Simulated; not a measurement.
# How long does PBE0 take for C2H3NSSi?

C2H3NSSi has 8 atoms, and is taken here with a charge of +1 and with spin multiplicity 2. A run at the PBE0/cc-pVTZ level (200 basis functions) needed 45 s, on 2 threads of an Arm Neoverse V1. Every run below took under a minute.

Neighbour distances include: Si–S 2.07 Å, C–S 1.87 Å, Si–C 1.83 to 1.84 Å, C–N 1.15 Å. Single points, computed with an electronic-structure code. Settings: unrestricted. Hardware for each run: 2 threads of an Arm Neoverse V1.

| Method | Basis | Energy (hartree) | Wall time | Notes |
| --- | --- | --- | --- | --- |
| PBE-D3(BJ) | def2-SVPD (135 functions) | −819.30451 | 21 s |  |
| PBE0 | cc-pVTZ (200 functions) | −819.74035 | 45 s | also forces |

No ratio is drawn from the two times, since the runs differ in settings.

The PBE0/cc-pVTZ run was launched with `dft run in.yaml --threads 2 --pin off --events-out ev --progress --plain --max-ram 4352MiB`.

Each time is the wall time of a single run on a shared host, where other jobs can slow it. The program was a development build of December 2026, and later builds may differ in speed. Unless noted, its times include a search for a lower state from other starts. Results belong to these settings; their convergence is not shown here.
